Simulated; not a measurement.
Timings for GaAlSb2: PBEsol and HSE06

The system is a periodic cell of composition GaAlSb2. A run at the HSE06 level (64 atoms, 1×1×1 k mesh) finished in 36 s, on one NVIDIA GB200 GPU and 8 threads of an Arm Neoverse V2. Every run below took under a minute.

Cell: 64 atoms, space group P1, edges of 12.268 Å, angles of 90°, 28.85 Å³ per atom. Single point with forces, populations and analysis of states, computed with an electronic-structure code. Settings: plane waves to 420 eV with PAW; a 1×1×1 k mesh; no spin polarisation. HSE06 took 36 s on one NVIDIA GB200 GPU and 8 threads of an Arm Neoverse V2. Result: gap 1.24 eV, largest force 0.061 eV/Å.

Starting cell: 64 atoms, space group P1, edges of 12.271 Å, angles of 90°, 28.87 Å³ per atom. Relaxation of the atoms and part of the cell, run with an electronic-structure code. Further output: populations. Settings: plane waves to 420 eV with PAW; a 1×1×1 shifted k mesh; no spin polarisation; symmetry off. PBEsol took 5.9 s on one NVIDIA GB200 GPU and 8 threads of an Arm Neoverse V2. Result: relaxed volume 28.85 Å³/atom, gap 1.05 eV.

The HSE06 run was launched with:
    dft run in.yaml --threads 8 --pin off --max-ram 118750MiB --runs-dir r --events-out ev --progress --plain --backend cuda --devices 0, --max-vram 170GiB

Each time is the wall time of a single run on a host shared with other jobs, which makes it rough. Other jobs may have used the GPU too. The program was a development build of December 2026, and later builds may differ in speed. Gaps are read on the k mesh, which can miss the band edges. Results belong to these settings; their convergence is not shown here.
